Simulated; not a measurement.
# CH6FNOSi2 at 3 levels of theory: results, times and hardware

CH6FNOSi2 (SMILES O=CN([SiH3])[SiH2]F) has 12 atoms, and is taken here as neutral and with spin multiplicity 1. A run at the CCSD(T)/def2-SVP level (122 basis functions) took 42 s, on 2 threads of an AMD EPYC (Zen 3).

Neighbour distances include: Si–F 1.65 Å, Si–N 1.79 to 1.81 Å, C–O 1.23 Å, C–N 1.37 Å. Single points, computed with an electronic-structure code. Each run used 2 threads of an AMD EPYC (Zen 3).
- MP2 (def2-TZVPP, 292 functions; 14 frozen orbitals): 24 s; energy −849.32776 hartree, correlation energy −1.09096 hartree
- CCSD(T) (def2-SVP, 122 functions; 14 frozen orbitals): 42 s; energy −848.62753 hartree, correlation energy −0.93158 hartree

No cost ratio is given, since the runs differ in settings.

Another geometry was used too. Neighbour distances include: Si–F 1.62 Å, Si–N 1.75 to 1.78 Å, C–O 1.22 Å, C–N 1.33 Å. Single point, computed with an electronic-structure code. Settings: def2-SVP (122 functions); no search from other starts. r²SCAN-D4 took 5.4 s on 2 threads of an AMD EPYC (Zen 3). Result: energy −850.04553 hartree, HOMO–LUMO gap 6.08 eV.

The CCSD(T)/def2-SVP run was launched with `dft run input.yaml --threads 2 --pin off --max-ram 5220MiB --events-out events.jsonl --progress --plain --runs-dir runs`.

Each time is the wall time of a single run on a shared host, where other jobs can slow it. The program was a development build of December 2026, and later builds may differ in speed. Unless noted, its times include a search for a lower state from other starts. The results hold for the settings shown, and need not be converged.
